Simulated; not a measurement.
How long does CCSD(T) take for BGeNH?

BGeNH has 4 atoms, and is taken here as neutral and with spin multiplicity 2. A run at the CCSD(T)/cc-pVDZ level (60 basis functions) needed 41 s, on 1 thread of an Arm Neoverse V2. Every run below took under a minute.

Neighbour distances: Ge–N 1.70 Å, B–Ge 1.93 Å, B–H 1.19 Å. Single points, run with an electronic-structure code. Settings: cc-pVDZ (60 functions); unrestricted. Each run used 1 thread of an Arm Neoverse V2.

Method   Energy (hartree)  Correlation energy (hartree)  Wall time  Notes
PBE      −2156.56720       –                             13 s
r²SCAN   −2156.92320       –                             26 s
HF       −2154.88926       –                             8.0 s
B3LYP    −2157.02355       –                             4.2 s
PBE0     −2156.60930       –                             10 s
ωB97M-V  −2156.81710       –                             26 s
B2PLYP   −2156.46859       –                             22 s       16 frozen orbitals
MP2      −2155.12003       −0.23076                      10 s       16 frozen orbitals
RPA@PBE  −2155.34366       −0.56804                      14 s       16 frozen orbitals
CCSD(T)  −2155.20316       −0.31390                      41 s       16 frozen orbitals

No ratio to PBE is drawn for the higher levels, because of different settings or searches for a lower state. ⟨S²⟩ of the unrestricted determinant reaches 2.04, against 0.75 for a pure spin state. MP2 gives 74 % of the correlation energy of CCSD(T). The T1 diagnostic reaches 0.090, so coupled cluster is less dependable here than usual.

The CCSD(T) run was launched with:
    dft run in.yaml --threads 1 --pin off --events-out ev --progress --plain --max-ram 2393MiB

Times are wall-clock times, each measured once on a host shared with other jobs, which makes it rough. The times of the program are those of a development build of December 2026. Unless noted, its times include a search for a lower state from other starts. The results hold for the settings shown, and need not be converged.
